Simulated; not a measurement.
# What r²SCAN and CCSD(T) cost for C5H4O2S

C5H4O2S (SMILES O=c1cccc(O)s1) has 12 atoms, and is taken here as neutral and with spin multiplicity 1. A run at the CCSD(T)/def2-SVP level (136 basis functions) took 7.8 s, on 4 threads of an AMD EPYC 9R45 (Zen 5). Every run below took under ten seconds.

Neighbour distances include: C–S 1.73 to 1.90 Å, C–O 1.20 to 1.34 Å, C–C 1.37 to 1.43 Å, O–H 0.97 Å. Single points, run with an electronic-structure code. Each one ran with 4 threads of an AMD EPYC 9R45 (Zen 5).

| Method | Basis | Energy (hartree) | Correlation energy (hartree) | Wall time | Notes |
| --- | --- | --- | --- | --- | --- |
| MP2 | def2-TZVPP (315 functions) | −740.45792 | −1.41983 | 3.6 s | 12 frozen orbitals |
| CCSD(T) | def2-SVP (136 functions) | −739.72517 | −1.22628 | 7.8 s | 12 frozen orbitals |

No cost ratio is given, since the runs differ in settings.

Another geometry was used too. Neighbour distances include: C–S 1.74 to 1.84 Å, C–O 1.20 to 1.34 Å, C–C 1.36 to 1.42 Å, O–H 0.97 Å. Single point, computed with an electronic-structure code. Settings: def2-SVP (136 functions); no search from other starts. r²SCAN-D4 took 0.60 s on 4 threads of an AMD EPYC 9R45 (Zen 5). Result: energy −740.97958 hartree.

The CCSD(T)/def2-SVP run was launched with `dft run input.yaml --threads 4 --pin off --max-ram 7830MiB --events-out events.jsonl --progress --plain --runs-dir runs`.

Each time is the wall time of a single run on a shared host, where other jobs can slow it. The times of the program are those of a development build of December 2026. Unless noted, its times include a search for a lower state from other starts. The results hold for the settings shown, and need not be converged.
